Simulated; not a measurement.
# How long does r²SCAN take for Nd6?

The system is a slab of composition Nd6. A run at the r²SCAN level (6 atoms, 11×11×1 k mesh) finished in 2.3 min, on 4 threads of an Intel Xeon at 2.7 GHz. Every run below took under five minutes.

Starting cell: 6 atoms, edges of 2.781, 2.781 and 31.365 Å, angles of 90°, 90° and 60°. Relaxation of the atoms, run with an electronic-structure code. Settings: plane waves to 420 eV with PAW (an earlier set); a 14×14×1 k mesh; no spin polarisation. PBE took 98 s on 4 threads of an Intel Xeon at 2.7 GHz. Result: no gap.

Another structure of this composition: 6 atoms, edges of 3.347, 3.347 and 30.282 Å, angles of 90°, 90° and 60°. Single point with forces, run with an electronic-structure code. Settings: plane waves to 500 eV with PAW (an earlier set); an 11×11×1 k mesh; no spin polarisation. r²SCAN took 2.3 min on 4 threads of an Intel Xeon at 2.7 GHz. Result: no gap, largest force 0.041 eV/Å.

The r²SCAN run was launched with `dft run input.yaml --threads 4 --pin off --max-ram 10240MiB --backend cpu --events-out ev --progress --plain --runs-dir out`.

Each time is the wall time of a single run on a shared host, where other jobs can slow it. The times of the program are those of a development build of December 2026. The results hold for the settings shown, and need not be converged.
